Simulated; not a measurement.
The cost of calculations on C5H4ClNS

C5H4ClNS (SMILES C=C(Cl)c1cscn1) has 12 atoms, and is taken here as neutral and with spin multiplicity 1. A run at the CCSD(T)/def2-SVP level (140 basis functions) finished in 23 s, on 4 threads of an Arm Neoverse V1. Every run below took under a minute.

Neighbour distances include: C–Cl 1.75 Å, C–S 1.72 to 1.74 Å, C–N 1.30 to 1.38 Å, C–C 1.34 to 1.47 Å. Single points, computed with an electronic-structure code. Each run used 4 threads of an Arm Neoverse V1.

Method   Basis                       Energy (hartree)  Correlation energy (hartree)  Wall time  Notes
MP2      def2-TZVPP (326 functions)  −1104.57380       −1.35081                      9.6 s      16 frozen orbitals
CCSD(T)  def2-SVP (140 functions)    −1103.82270       −1.17573                      23 s       16 frozen orbitals

No cost ratio is given, since the runs differ in settings.

Another geometry was used too. Neighbour distances include: C–Cl 1.73 Å, C–S 1.71 to 1.74 Å, C–N 1.28 to 1.36 Å, C–C 1.33 to 1.46 Å. Single point, computed with an electronic-structure code. Settings: def2-SVP (140 functions); no search from other starts. r²SCAN-D4 took 2.0 s on 4 threads of an Arm Neoverse V1. Result: energy −1105.40340 hartree.

The CCSD(T)/def2-SVP run was launched with:
    dft run input.yaml --threads 4 --pin off --max-ram 7830MiB --events-out events.jsonl --progress --plain --runs-dir runs

Each time is the wall time of a single run on a host shared with other jobs, which makes it rough. The times of the program are those of a development build of December 2026. Unless noted, its times include a search for a lower state from other starts. Results belong to these settings; their convergence is not shown here.
